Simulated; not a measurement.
# What PBEsol and r²SCAN cost for BPO4

The system is a crystal of composition BPO4. A relaxation of cell and atoms at the r²SCAN+rVV10 level (6 atoms, 6×6×10 k mesh) finished in 42 s, on 2 threads of an Arm Neoverse V2.

Starting cell: 6 atoms, space group Cmmm, edges of 4.473, 4.473 and 2.402 Å, angles of 90°, 90° and 102.2°, 7.83 Å³ per atom. Relaxation of cell and atoms, computed with an electronic-structure code. Settings: plane waves to 500 eV with PAW; a 6×6×10 k mesh; no spin polarisation. r²SCAN+rVV10 took 42 s on 2 threads of an Arm Neoverse V2. Result: relaxed volume 7.71 Å³/atom, gap 5.50 eV.

Starting cell: 6 atoms, space group Cmmm, edges of 4.542, 4.542 and 3.043 Å, angles of 90°, 90° and 91.4°, 10.46 Å³ per atom. Relaxation of cell and atoms, computed with an electronic-structure code. Settings: plane waves to 420 eV with PAW; a 6×6×8 k mesh; no spin polarisation. PBEsol took 38 s on 2 threads of an Arm Neoverse V2. Result: relaxed volume 7.83 Å³/atom, gap 4.39 eV.

The r²SCAN+rVV10 run was launched with `dft run input.yaml --threads 2 --pin off --max-ram 2211MiB --backend cpu --events-out ev --progress --plain --runs-dir out`.

Each time is the wall time of a single run on a shared host, where other jobs can slow it. The program was a development build of December 2026, and later builds may differ in speed. Gaps are read on the k mesh, which can miss the band edges. Results belong to these settings; their convergence is not shown here.
